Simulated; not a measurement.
# ScAsSe4: results and run times by method

The system is a crystal of composition ScAsSe4. A run at the r²SCAN level (6 atoms, 6×8×6 k mesh) took 46 s, on 1 thread of an Intel Xeon 6975P-C (Granite Rapids). Every run below took under five minutes.

Cell: 6 atoms, space group P2/m, edges of 6.213, 3.623 and 6.759 Å, angles of 90°, 97.1° and 90°, 25.16 Å³ per atom. Single points with forces and stress, computed with an electronic-structure code. Settings: a 6×8×6 k mesh; no spin polarisation. Each one ran with 1 thread of an Intel Xeon 6975P-C (Granite Rapids).

| Method | Basis | Gap (eV) | Pressure (GPa) | Largest force (eV/Å) | Wall time | Notes |
| --- | --- | --- | --- | --- | --- | --- |
| PBE | PAW, 420 eV | none | 0.0 | 0.002 | 1.9 min | also bands on a path, DOS, Bader charges, populations and fields on a grid |
| r²SCAN | PAW, 500 eV | none | −1.2 | 0.234 | 46 s |  |

No cost ratio is given, since the runs differ in settings.

The r²SCAN run was launched with `dft run input.yaml --threads 1 --pin off --max-ram 2560MiB --backend cpu --events-out ev --progress --plain --runs-dir out`.

Each time is the wall time of a single run on a host shared with other jobs, which makes it rough. The program was a development build of December 2026, and later builds may differ in speed. The results hold for the settings shown, and need not be converged.
